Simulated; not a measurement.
What HF and B3LYP cost for C5H12S

C5H12S (SMILES CC(C)C(C)S) has 18 atoms, and is taken here as neutral and with spin multiplicity 3, which need not be its ground state. A run at the B3LYP/6-31G* level (118 basis functions) took 25 s, on 1 thread of an Intel Xeon 6975P-C (Granite Rapids).

Neighbour distances: C–S 1.83 Å, C–C 1.52 to 1.53 Å, S–H 1.34 Å, C–H 1.09 to 1.10 Å. Single points, computed with an electronic-structure code. Settings: unrestricted. Each one ran with 1 thread of an Intel Xeon 6975P-C (Granite Rapids).

Method  Basis                   Energy (hartree)  Wall time
HF      3-21G (82 functions)    −590.58731        6.0 s
B3LYP   6-31G* (118 functions)  −595.75533        25 s

No cost ratio is given, since the runs differ in settings.

The B3LYP/6-31G* run was launched with:
    dft run input.yaml --threads 1 --pin off --max-ram 3480MiB --events-out events.jsonl --progress --plain --runs-dir runs

Each time is the wall time of a single run on a shared host, where other jobs can slow it. The program was a development build of December 2026, and later builds may differ in speed. Unless noted, its times include a search for a lower state from other starts. The results hold for the settings shown, and need not be converged.
